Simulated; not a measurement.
How long does CCSD(T) take for C5H8ClFS?

C5H8ClFS (SMILES C=C(Cl)SC(F)CC) has 16 atoms, and is taken here as neutral and with spin multiplicity 1. A run at the CCSD(T)/def2-SVP level (160 basis functions) took 59 s, on 4 threads of an Arm Neoverse V1. Every run below took under a minute.

Neighbour distances include: C–Cl 1.76 Å, C–S 1.77 to 1.84 Å, C–F 1.38 Å, C–C 1.35 to 1.53 Å. Single points, computed with an electronic-structure code. Each one ran with 4 threads of an Arm Neoverse V1.

Method   Basis                       Energy (hartree)  Correlation energy (hartree)  Wall time  Notes
MP2      def2-TZVPP (382 functions)  −1152.02467       −1.45643                      15 s       16 frozen orbitals
CCSD(T)  def2-SVP (160 functions)    −1151.18980       −1.26005                      59 s       16 frozen orbitals

No ratio is drawn from the two times, since the runs differ in settings.

Another geometry was used too. Neighbour distances include: C–Cl 1.73 Å, C–S 1.78 to 1.84 Å, C–F 1.37 Å, C–C 1.32 to 1.52 Å. Single point, run with an electronic-structure code. Settings: def2-SVP (160 functions); no search from other starts. r²SCAN-D4 took 2.7 s on 4 threads of an Arm Neoverse V1. Result: energy −1152.84734 hartree.

The CCSD(T)/def2-SVP run was launched with:
    dft run input.yaml --threads 4 --pin off --max-ram 7830MiB --events-out events.jsonl --progress --plain --runs-dir runs

Each time is the wall time of a single run on a host shared with other jobs, which makes it rough. The times of the program are those of a development build of December 2026. Unless noted, its times include a search for a lower state from other starts. The results hold for the settings shown, and need not be converged.
